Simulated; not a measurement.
# What HF and r²SCAN cost for C2H3AlSn

C2H3AlSn (SMILES C#[C][Al+][SnH2-]) has 7 atoms, and is taken here as neutral and with spin multiplicity 1. A run at the r²SCAN-D4/def2-SVP level (87 basis functions) took 2.3 s, on 1 thread of an Intel Xeon Platinum 8259CL (Cascade Lake). Every run below took under ten seconds.

Neighbour distances include: Al–Sn 2.53 Å, Al–C 1.96 Å, C–C 1.22 Å, Sn–H 1.83 Å. Single points, computed with an electronic-structure code. Each one ran with 1 thread of an Intel Xeon Platinum 8259CL (Cascade Lake).

| Method | Basis | Energy (hartree) | Wall time | Notes |
| --- | --- | --- | --- | --- |
| r²SCAN-D4 | def2-SVP (87 functions) | −534.51041 | 2.3 s | no search from other starts; core potential |
| HF | STO-3G (49 functions) | −6278.70262 | 0.95 s |  |

No ratio is drawn from the two times, since the runs differ in settings.

The r²SCAN-D4/def2-SVP run was launched with `dft run input.yaml --threads 1 --pin off --max-ram 2610MiB --events-out events.jsonl --progress --plain --runs-dir runs`.

Times are wall-clock times, each measured once on a host shared with other jobs, which makes it rough. The times of the program are those of a development build of December 2026. Unless noted, its times include a search for a lower state from other starts. The results hold for the settings shown, and need not be converged.
